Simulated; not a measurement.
# The cost of calculations on Au2F3

Au2F3 has 5 atoms, and is taken here as neutral and with spin multiplicity 2. A run at the CCSD(T)/def2-SVP level (106 basis functions) finished in 62 s, on 4 threads of an Intel Xeon at 2.6 GHz, building on an earlier run. Every run below took under five minutes.

Neighbour distances: Au–F 1.93 to 2.31 Å. Single points, computed with an electronic-structure code. Settings: unrestricted; no search from other starts; core potential; started from an earlier run. Hardware for each run: 4 threads of an Intel Xeon at 2.6 GHz.

| Method | Basis | Energy (hartree) | Correlation energy (hartree) | Dipole (D) | Wall time | Notes |
| --- | --- | --- | --- | --- | --- | --- |
| PBE-D4 | def2-TZVP (173 functions) | −570.88378 | – | 5.40 | 2.5 s | also forces |
| B97M-V | def2-TZVP (173 functions) | −570.94247 | – | – | 7.0 s |  |
| r²SCAN-D4 | def2-TZVP (173 functions) | −571.06862 | – | – | 4.7 s |  |
| B3LYP-D4 | def2-TZVP (173 functions) | −571.17202 | – | – | 3.2 s |  |
| PBE0-D4 | def2-TZVP (173 functions) | −570.76728 | – | – | 3.8 s |  |
| r²SCANh-D4 | def2-TZVP (173 functions) | −570.99521 | – | – | 5.5 s |  |
| MP2 | def2-TZVP (173 functions) | −569.53605 | −1.56446 | – | 3.2 s | 3 frozen orbitals |
| CCSD(T) | def2-SVP (106 functions) | −568.80536 | −1.22671 | – | 62 s | 3 frozen orbitals |

No ratio to PBE-D4/def2-TZVP is drawn for the higher levels, since the runs differ in settings.

The CCSD(T)/def2-SVP run was launched with `dft run in.yaml --threads 4 --pin off --events-out ev --progress --plain --max-ram 4787MiB`.

Times are wall-clock times, each measured once on a host shared with other jobs, which makes it rough. The program was a development build of December 2026, and later builds may differ in speed. Results belong to these settings; their convergence is not shown here.
